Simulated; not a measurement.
Timings for C4H3BrN2O: HF and r²SCAN

C4H3BrN2O (SMILES O=Cc1cn[nH]c1Br) has 11 atoms, and is taken here as neutral and with spin multiplicity 1. A run at the r²SCAN-D4/def2-SVP level (145 basis functions) finished in 4.2 s, on 2 threads of an Arm Neoverse V2. Every run below took under ten seconds.

Neighbour distances include: C–Br 1.86 Å, C–O 1.20 Å, N–N 1.33 Å, C–N 1.31 to 1.34 Å. Single points, run with an electronic-structure code. Each run used 2 threads of an Arm Neoverse V2.

Method     Basis                     Energy (hartree)  HOMO–LUMO gap (eV)  Wall time  Notes
r²SCAN-D4  def2-SVP (145 functions)  −2912.33060       3.83                4.2 s      no search from other starts
HF         STO-3G (56 functions)     −2877.29274       –                   0.44 s

No cost ratio is given, since the runs differ in settings.

The r²SCAN-D4/def2-SVP run was launched with:
    dft run input.yaml --threads 2 --pin off --max-ram 5220MiB --events-out events.jsonl --progress --plain --runs-dir runs

Times are wall-clock times, each measured once on a host shared with other jobs, which makes it rough. The times of the program are those of a development build of December 2026. Unless noted, its times include a search for a lower state from other starts. Results belong to these settings; their convergence is not shown here.
